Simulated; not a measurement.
# How long does CCSD(T) take for CaH2O2?

CaH2O2 has 5 atoms, and is taken here as neutral and with spin multiplicity 1. A run at the CCSD(T)/def2-TZVPP level (126 basis functions) took 2.3 s, on 4 threads of an Intel Xeon 6975P-C (Granite Rapids), building on an earlier run. Every run below took under ten seconds.

Neighbour distances: Ca–O 2.12 to 2.26 Å, O–O 1.47 Å, Ca–H 2.04 Å, O–H 0.96 Å. Single points, run with an electronic-structure code. Settings: no search from other starts; started from an earlier run. Each run used 4 threads of an Intel Xeon 6975P-C (Granite Rapids).

| Method | Basis | Energy (hartree) | Correlation energy (hartree) | HOMO–LUMO gap (eV) | Dipole (D) | Wall time | Notes |
| --- | --- | --- | --- | --- | --- | --- | --- |
| PBE-D4 | def2-TZVP (110 functions) | −828.86324 | – | 2.86 | 3.16 | 0.40 s | also forces |
| B97M-V | def2-TZVP (110 functions) | −829.02256 | – | 3.35 | – | 1.1 s |  |
| r²SCAN-D4 | def2-TZVP (110 functions) | −829.12645 | – | 3.67 | – | 0.65 s |  |
| LC-ωPBE | def2-TZVP (110 functions) | −828.99435 | – | 8.96 | – | 0.45 s |  |
| PBE0-D4 | def2-TZVP (110 functions) | −828.89629 | – | 4.69 | – | 0.45 s |  |
| CCSD(T) | def2-TZVPP (126 functions) | −828.38543 | −0.74982 | – | – | 2.3 s | 7 frozen orbitals |

No ratio to PBE-D4/def2-TZVP is drawn for the higher levels, since the runs differ in settings.

The CCSD(T)/def2-TZVPP run was launched with `dft run in.yaml --threads 4 --pin off --events-out ev --progress --plain --max-ram 3916MiB`.

Times are wall-clock times, each measured once on a host shared with other jobs, which makes it rough. The times of the program are those of a development build of December 2026. Results belong to these settings; their convergence is not shown here.
